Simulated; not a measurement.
# The cost of calculations on C2H4BO

C2H4BO has 8 atoms, and is taken here with a charge of +1 and with spin multiplicity 1. A run at the CCSD(T)/def2-TZVPP level (180 basis functions) finished in 47 s, on 2 threads of an Arm Neoverse V1. Every run below took under a minute.

Neighbour distances: C–O 1.27 Å, B–O 1.45 Å, B–C 1.49 to 1.50 Å, C–H 1.09 to 1.10 Å. Single points, computed with an electronic-structure code. Settings: def2-TZVPP (180 functions). Each one ran with 2 threads of an Arm Neoverse V1.

| Method | Energy (hartree) | Correlation energy (hartree) | HOMO–LUMO gap (eV) | Wall time | Notes |
| --- | --- | --- | --- | --- | --- |
| PBE-D4 | −178.20138 | – | – | 2.0 s |  |
| r²SCAN-D4 | −178.32180 | – | – | 3.9 s |  |
| B3LYP-D4 | −178.43639 | – | – | 2.4 s |  |
| PBE0-D4 | −178.21370 | – | 6.26 | 2.5 s |  |
| ωB97M-V | −178.35676 | – | – | 7.5 s |  |
| CCSD(T) | −178.05269 | −0.67519 | – | 47 s | 4 frozen orbitals |

On like hardware and at like settings, r²SCAN-D4 took about 2.0 times as long as PBE-D4, ωB97M-V about 3.8 times and CCSD(T) about 24 times.

The CCSD(T) run was launched with `dft run in.yaml --threads 2 --pin off --events-out ev --progress --plain --max-ram 4352MiB`.

Times are wall-clock times, each measured once on a shared host, where other jobs can slow it. The program was a development build of December 2026, and later builds may differ in speed. Unless noted, its times include a search for a lower state from other starts. The results hold for the settings shown, and need not be converged.
